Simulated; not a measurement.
CuAl35N35 at 3 levels of theory: results, times and hardware

The system is a supercell of composition CuAl35N35 with a charge of +1 per cell. A run at the HSE06 level (71 atoms, 1×1×1 shifted k mesh) took 6.4 min, on 8 threads of an Arm Neoverse V2, building on an earlier run. Every run below took under ten minutes.

Cell: 71 atoms, edges of 9.389, 9.389 and 10.035 Å, angles of 90°, 90° and 120°, 10.79 Å³ per atom. Single points with forces, run with an electronic-structure code. Settings: a 1×1×1 shifted k mesh; spin-polarised; total moment held. Hardware for each run: 8 threads of an Arm Neoverse V2.

Method  Basis                         Gap (eV)  Largest force (eV/Å)  Net moment (μB)  Wall time  Notes
PBE     PAW (an earlier set), 420 eV  0.21      0.007                 2.00             7.2 s      started from an earlier run
r²SCAN  PAW (an earlier set), 500 eV  0.69      0.279                 2.00             32 s
HSE06   PAW (an earlier set), 420 eV  1.79      0.509                 2.00             6.4 min    started from an earlier run; also populations, field gradients and analysis of states

No ratio to PBE is drawn for r²SCAN or HSE06, since the runs differ in settings. The gap is 1.58 eV wider with HSE06 than with PBE.

The HSE06 run was launched with:
    dft run input.yaml --threads 8 --pin off --max-ram 19783MiB --backend cpu --events-out ev --progress --plain --runs-dir out

Each time is the wall time of a single run on a shared host, where other jobs can slow it. The program was a development build of December 2026, and later builds may differ in speed. With spin, its times can include a search for a lower state. Gaps lie between the cell's highest filled and lowest empty level on the k mesh. The 1×1×1 mesh is coarse, and a denser one would cost more. The results hold for the settings shown, and need not be converged.
